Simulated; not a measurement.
# Timings for BeSF2: r²SCAN, CCSD(T) and more

BeSF2 has 4 atoms, and is taken here as neutral and with spin multiplicity 1. A run at the CCSD(T)/def2-TZVPP level (123 basis functions) needed 39 s, on 1 thread of an Intel Xeon at 2.5 GHz (Skylake/Cascade Lake). Every run below took under a minute.

Neighbour distances: S–F 1.85 Å, Be–S 1.98 Å, Be–F 1.39 to 1.63 Å. Single points, computed with an electronic-structure code. Hardware for each run: 1 thread of an Intel Xeon at 2.5 GHz (Skylake/Cascade Lake).

| Method | Basis | Energy (hartree) | Correlation energy (hartree) | HOMO–LUMO gap (eV) | Dipole (D) | Wall time | Notes |
| --- | --- | --- | --- | --- | --- | --- | --- |
| PBE0 | def2-TZVPD (148 functions) | −612.44841 | – | 4.13 | 1.57 | 11 s | also forces |
| CCSD(T) | def2-TZVPP (123 functions) | −612.00532 | −0.78410 | – | – | 39 s | 7 frozen orbitals |

No cost ratio is given, since the runs differ in settings.

Another geometry was used too. Neighbour distances: S–F 1.76 Å, Be–S 1.94 Å, Be–F 1.38 to 1.65 Å. Single point, computed with an electronic-structure code. Settings: def2-SVP (55 functions); no search from other starts. r²SCAN-D4 took 2.3 s on 1 thread of an Intel Xeon at 2.5 GHz (Skylake/Cascade Lake). Result: energy −612.26994 hartree.

The CCSD(T)/def2-TZVPP run was launched with `dft run input.yaml --threads 1 --pin off --max-ram 2610MiB --events-out events.jsonl --progress --plain --runs-dir runs`.

Each time is the wall time of a single run on a shared host, where other jobs can slow it. The program was a development build of December 2026, and later builds may differ in speed. Unless noted, its times include a search for a lower state from other starts. The results hold for the settings shown, and need not be converged.
